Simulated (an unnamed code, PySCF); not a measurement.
# C3H13PSi2: results and run times by method

C3H13PSi2 (SMILES CCC[SiH2]P[SiH3]) has 19 atoms, and is taken here as neutral and with spin multiplicity 1. A run at the CCSD(T)/def2-SVP level (161 basis functions) needed 35 s in the unnamed code, on 4 threads of an Arm Neoverse V1.

Neighbour distances include: Si–P 2.23 to 2.24 Å, Si–C 1.90 Å, C–C 1.52 to 1.53 Å, P–H 1.38 Å. NMR calculations, run with PySCF 2.14.0 (with in-house routines). Settings: pcSseg-1 (188 functions); density fitting. Each run used 1 thread of an Intel Xeon 6975P-C (Granite Rapids).

| Method | Mean C shielding (ppm) | Mean H shielding (ppm) | HOMO–LUMO gap (eV) | Notes |
| --- | --- | --- | --- | --- |
| OLYP | 162.5 | 29.45 | 5.59 | continuum solvent, dichloromethane |
| PBE0 | 167.3 | 29.50 | 7.31 |  |

Another geometry was used too. Neighbour distances include: Si–P 2.28 to 2.29 Å, Si–C 1.90 Å, C–C 1.53 to 1.54 Å, P–H 1.44 Å. Single points, run with the unnamed code. Each run used 4 threads of an Arm Neoverse V1.

| Method | Basis | Energy (hartree) | Correlation energy (hartree) | Wall time | Notes |
| --- | --- | --- | --- | --- | --- |
| MP2 | def2-TZVPP (401 functions) | −1040.81151 | −0.94710 | 14 s | 18 frozen orbitals |
| CCSD(T) | def2-SVP (161 functions) | −1040.30554 | −0.89083 | 35 s | 18 frozen orbitals |

No cost ratio is given, since the runs differ in settings.

Another geometry was used too. Neighbour distances include: Si–P 2.23 to 2.24 Å, Si–C 1.91 Å, C–C 1.52 to 1.53 Å, P–H 1.38 Å. Single point, computed with the unnamed code. Settings: def2-SVP (161 functions); no search from other starts. r²SCAN-D4 took 2.7 s on 4 threads of an Arm Neoverse V1. Result: energy −1041.95897 hartree.

The CCSD(T)/def2-SVP run was launched with `dft run input.yaml --threads 4 --pin off --max-ram 7830MiB --events-out events.jsonl --progress --plain --runs-dir runs`.

Each time is the wall time of a single run on a host shared with other jobs, which makes it rough. The times of the unnamed code are those of a development build of December 2026. Unless noted, its times include a search for a lower state from other starts. Results belong to these settings; their convergence is not shown here.
